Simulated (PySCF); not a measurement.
# How long does PBE0 take for BPNH6Cl?

BPNH6Cl (SMILES [NH3+][BH-](P)Cl) has 10 atoms, and is taken here as neutral and with spin multiplicity 1. An NMR calculation at the PBE0/pcSseg-1 level (112 basis functions) finished in 9.1 s in PySCF, on 1 thread of an Arm Neoverse V2. Every run below took under ten seconds.

Neighbour distances include: B–Cl 1.84 Å, B–P 1.98 Å, B–N 1.64 Å, P–H 1.38 Å. NMR calculations with field gradients, run with PySCF 2.14.0 (with in-house routines). Settings: density fitting. Each run used 1 thread of an Arm Neoverse V2.

| Method | Basis | Mean H shielding (ppm) | HOMO–LUMO gap (eV) | Wall time | Notes |
| --- | --- | --- | --- | --- | --- |
| PW91 | pcSseg-0 (56 functions) | 30.64 | 4.39 | 4.6 s | also a triplet excitation |
| PBE0 | pcSseg-1 (112 functions) | 29.01 | 6.28 | 9.1 s | also fields on a grid |

No cost ratio is given, since the runs differ in settings.

Times are wall-clock times, each measured once on a shared host, where other jobs can slow it. Results belong to these settings; their convergence is not shown here.
